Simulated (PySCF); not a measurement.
# Timings for C4H2NO2S: CAM-B3LYP and PBE0

C4H2NO2S (SMILES O=C([O-])c1cnsc1) has 10 atoms, and is taken here with a charge of −1 and with spin multiplicity 1. An NMR calculation at the PBE0/pcSseg-1 level (153 basis functions) finished in 13 s in PySCF, on 1 thread of an Arm Neoverse V1. Every run below took under a minute.

Neighbour distances include: N–S 1.67 Å, C–S 1.72 Å, C–O 1.24 Å, C–N 1.32 Å. TDDFT calculation with polarisability, run with PySCF 2.14.0 (with in-house routines). Settings: def2-SVPD (189 functions); density fitting; continuum solvent, chloroform. CAM-B3LYP (6 singlets) took 29 s on 1 thread of an Arm Neoverse V1. Result: lowest singlet excitation 5.02 eV, HOMO–LUMO gap 8.28 eV.

The geometry is the same as above. NMR calculation, run with PySCF 2.14.0 (with in-house routines). Settings: pcSseg-1 (153 functions); density fitting; continuum solvent, tetrahydrofuran. PBE0 took 13 s on 1 thread of an Arm Neoverse V1. Result: mean C shielding 23.7 ppm, mean H shielding 22.59 ppm, HOMO–LUMO gap 5.59 eV.

Times are wall-clock times, each measured once on a shared host, where other jobs can slow it. The results hold for the settings shown, and need not be converged.
